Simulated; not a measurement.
# AlBH4S at 2 levels of theory: results, times and hardware

AlBH4S has 7 atoms, and is taken here as neutral and with spin multiplicity 1. A geometry optimisation at the PBE0/6-31G* level (61 basis functions) finished in 40 s, on 1 thread of an Arm Neoverse V1. Every run below took under a minute.

Neighbour distances at the start include: Al–S 2.24 Å, B–S 1.85 Å, S–H 1.38 Å, Al–H 1.59 to 1.63 Å. Geometry optimisation, computed with an electronic-structure code. Settings: 6-31G* (61 functions). PBE0 took 40 s on 1 thread of an Arm Neoverse V1. Result: energy −667.52516 hartree, dipole 1.48 D.

Neighbour distances at the start include: Al–S 2.13 Å, B–S 1.76 Å, S–H 1.36 Å, Al–H 1.59 to 1.60 Å. Geometry optimisation, computed with an electronic-structure code. Settings: def2-SVP (70 functions). PBE-D4 took 25 s on 2 threads of an Arm Neoverse V1. Result: energy −667.19438 hartree, dipole 2.16 D.

The PBE0/6-31G* run was launched with `dft run input.yaml --threads 1 --pin off --max-ram 2048MiB --backend cpu --events-out ev --progress --plain --runs-dir out`.

Times are wall-clock times, each measured once on a host shared with other jobs, which makes it rough. The times of the program are those of a development build of December 2026. Unless noted, its times include a search for a lower state from other starts. The results hold for the settings shown, and need not be converged.
